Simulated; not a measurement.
# How long does r²SCAN take for GaPNH4F?

GaPNH4F (SMILES [F][GaH2-][NH+]=P) has 8 atoms, and is taken here as neutral and with spin multiplicity 1. A run at the r²SCAN-D4/def2-SVP level (98 basis functions) needed 1.4 s, on 2 threads of an Arm Neoverse V2.

Neighbour distances include: Ga–F 1.76 Å, Ga–N 2.10 Å, P–N 1.57 Å, Ga–H 1.53 to 1.55 Å. Single points, computed with an electronic-structure code. Each run used 2 threads of an Arm Neoverse V2.
- r²SCAN-D4 (def2-SVP, 98 functions; no search from other starts): 1.4 s; energy −2422.63302 hartree
- HF (STO-3G, 41 functions): 0.16 s; energy −2391.86125 hartree

No cost ratio is given, since the runs differ in settings.

The r²SCAN-D4/def2-SVP run was launched with `dft run input.yaml --threads 2 --pin off --max-ram 4350MiB --events-out events.jsonl --progress --plain --runs-dir runs`.

Times are wall-clock times, each measured once on a shared host, where other jobs can slow it. The times of the program are those of a development build of December 2026. Unless noted, its times include a search for a lower state from other starts. The results hold for the settings shown, and need not be converged.
